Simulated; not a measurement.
How long does r²SCAN take for TiFe2O4?

The system is a crystal of composition TiFe2O4. A run at the r²SCAN level (14 atoms, 6×6×6 k mesh) finished in 12 s, on 4 threads of an Intel Xeon Platinum 8375C (Ice Lake). Every run below took under five minutes.

Cell: 14 atoms, space group Fd-3m, edges of 6.041 Å, angles of 60°, 11.14 Å³ per atom. Single points with forces and stress, run with an electronic-structure code.

Method  Basis                         k mesh  Gap (eV)  Pressure (GPa)  Largest force (eV/Å)  Net moment (μB)  Wall time  Hardware                                                Notes
PBE     PAW, 420 eV                   4×4×4   none      −4.2            2.833                 16.00            2.5 min    1 thread, Intel Xeon at 2.5 GHz (Skylake/Cascade Lake)  spin-polarised; also populations
r²SCAN  PAW (an earlier set), 500 eV  6×6×6   0.53      −25.3           1.240                 –                12 s       4 threads, Intel Xeon Platinum 8375C (Ice Lake)         no spin polarisation

No ratio is drawn from the two times, since the runs differ in hardware and settings. The forces show that the atoms are well away from equilibrium.

The r²SCAN run was launched with:
    dft run input.yaml --threads 4 --pin off --max-ram 10240MiB --backend cpu --events-out ev --progress --plain --runs-dir out

Times are wall-clock times, each measured once on a shared host, where other jobs can slow it. The program was a development build of December 2026, and later builds may differ in speed. With spin, its times can include a search for a lower state. Gaps are read on the k mesh, which can miss the band edges. Results belong to these settings; their convergence is not shown here.
